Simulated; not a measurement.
# Timings for Ir3Sn: PBE and r²SCAN

The system is a crystal of composition Ir3Sn. A relaxation of cell and atoms at the r²SCAN level (4 atoms, 4×4×4 k mesh) took 11 s, on 1 thread of a virtual AMD Turin (Zen 5). Every run below took under five minutes.

Starting cell: 4 atoms, space group Pm-3m, edges of 3.976 Å, angles of 90°, 15.72 Å³ per atom. Relaxations of cell and atoms, computed with an electronic-structure code. Settings: no spin polarisation.
- PBE (plane waves to 420 eV with PAW; 12×12×12 mesh; also fields on a grid): 74 s on 1 thread of an Arm Neoverse V1; relaxed volume 15.82 Å³/atom, no gap
- r²SCAN (plane waves to 500 eV with PAW; 4×4×4 mesh): 11 s on 1 thread of a virtual AMD Turin (Zen 5); relaxed volume 15.41 Å³/atom, no gap

No ratio is drawn from the two times, since the runs differ in hardware and settings.

The r²SCAN run was launched with `dft run input.yaml --threads 1 --pin off --max-ram 3072MiB --backend cpu --events-out ev --progress --plain --runs-dir out`.

Times are wall-clock times, each measured once on a host shared with other jobs, which makes it rough. The program was a development build of December 2026, and later builds may differ in speed. The results hold for the settings shown, and need not be converged.
